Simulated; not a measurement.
GaGeH4 at 6 levels of theory: results, times and hardware

GaGeH4 has 6 atoms, and is taken here with a charge of +1 and with spin multiplicity 1. A run at the CCSD(T)/def2-TZVPP level (152 basis functions) took 26 s, on 2 threads of an Arm Neoverse V1. Every run below took under a minute.

Neighbour distances: Ge–H 1.53 to 1.61 Å. No bond of normal length joins Ga and GeH4, which come within 2.08 Å. Single points, computed with an electronic-structure code. Settings: def2-TZVPP (152 functions). Each run used 2 threads of an Arm Neoverse V1.

Method     Energy (hartree)  Correlation energy (hartree)  HOMO–LUMO gap (eV)  Wall time  Notes
PBE-D4     −4003.37911       –                             –                   1.4 s
r²SCAN-D4  −4003.96068       –                             –                   3.3 s
B3LYP-D4   −4004.10605       –                             –                   2.3 s
PBE0-D4    −4003.47281       –                             6.47                2.2 s
ωB97M-V    −4003.75656       –                             –                   8.0 s
CCSD(T)    −4001.19689       −0.49028                      –                   26 s       18 frozen orbitals

On like hardware and at like settings, r²SCAN-D4 took about 2.2 times as long as PBE-D4, ωB97M-V about 5.5 times and CCSD(T) about 18 times.

The CCSD(T) run was launched with:
    dft run in.yaml --threads 2 --pin off --events-out ev --progress --plain --max-ram 4352MiB

Times are wall-clock times, each measured once on a shared host, where other jobs can slow it. The program was a development build of December 2026, and later builds may differ in speed. Unless noted, its times include a search for a lower state from other starts. Results belong to these settings; their convergence is not shown here.
